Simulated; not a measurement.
# C2H5CuOSi: results and run times by method

C2H5CuOSi has 10 atoms, and is taken here as neutral and with spin multiplicity 1. A run at the r²SCAN-D4/def2-SVP level (116 basis functions) needed 3.3 s, on 2 threads of an Arm Neoverse V1. Every run below took under ten seconds.

Neighbour distances include: Cu–C 1.86 Å, Si–O 1.51 Å, C–C 1.30 Å, Cu–H 1.53 Å. No bond of normal length joins C2H5Cu and SiO, which come within 2.81 Å. Single points, run with an electronic-structure code. Each one ran with 2 threads of an Arm Neoverse V1.
- r²SCAN-D4 (def2-SVP, 116 functions; no search from other starts): 3.3 s; energy −2083.74870 hartree
- HF (STO-3G, 47 functions): 1.8 s; energy −2057.32490 hartree

No cost ratio is given, since the runs differ in settings.

The r²SCAN-D4/def2-SVP run was launched with `dft run input.yaml --threads 2 --pin off --max-ram 4350MiB --events-out events.jsonl --progress --plain --runs-dir runs`.

Each time is the wall time of a single run on a shared host, where other jobs can slow it. The program was a development build of December 2026, and later builds may differ in speed. Unless noted, its times include a search for a lower state from other starts. The results hold for the settings shown, and need not be converged.
